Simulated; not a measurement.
# Timings for C2H5AlFI: r²SCAN, CCSD(T) and more

C2H5AlFI (SMILES C[CH]1[I+][AlH-]1[F]) has 10 atoms, and is taken here as neutral and with spin multiplicity 1. A run at the CCSD(T)/def2-SVP level (111 basis functions) took 15 s, on 2 threads of an Arm Neoverse V2. Every run below took under a minute.

Neighbour distances include: Al–I 2.87 Å, C–I 2.31 Å, Al–F 1.67 Å, Al–C 1.96 Å. Single points, computed with an electronic-structure code. Settings: core potential. Hardware for each run: 2 threads of an Arm Neoverse V2.

| Method | Basis | Energy (hartree) | Correlation energy (hartree) | Wall time | Notes |
| --- | --- | --- | --- | --- | --- |
| MP2 | def2-TZVPP (255 functions) | −718.00377 | −1.17701 | 7.5 s | 12 frozen orbitals |
| CCSD(T) | def2-SVP (111 functions) | −717.23176 | −0.71533 | 15 s | 12 frozen orbitals |

No ratio is drawn from the two times, since the runs differ in settings.

Another geometry was used too. Neighbour distances include: Al–I 2.70 Å, C–I 2.32 Å, Al–F 1.65 Å, Al–C 2.03 Å. Single point, computed with an electronic-structure code. Settings: def2-SVP (111 functions); no search from other starts; core potential. r²SCAN-D4 took 1.9 s on 2 threads of an Arm Neoverse V2. Result: energy −719.05293 hartree.

The CCSD(T)/def2-SVP run was launched with `dft run input.yaml --threads 2 --pin off --max-ram 4350MiB --events-out events.jsonl --progress --plain --runs-dir runs`.

Times are wall-clock times, each measured once on a host shared with other jobs, which makes it rough. The times of the program are those of a development build of December 2026. Unless noted, its times include a search for a lower state from other starts. The results hold for the settings shown, and need not be converged.
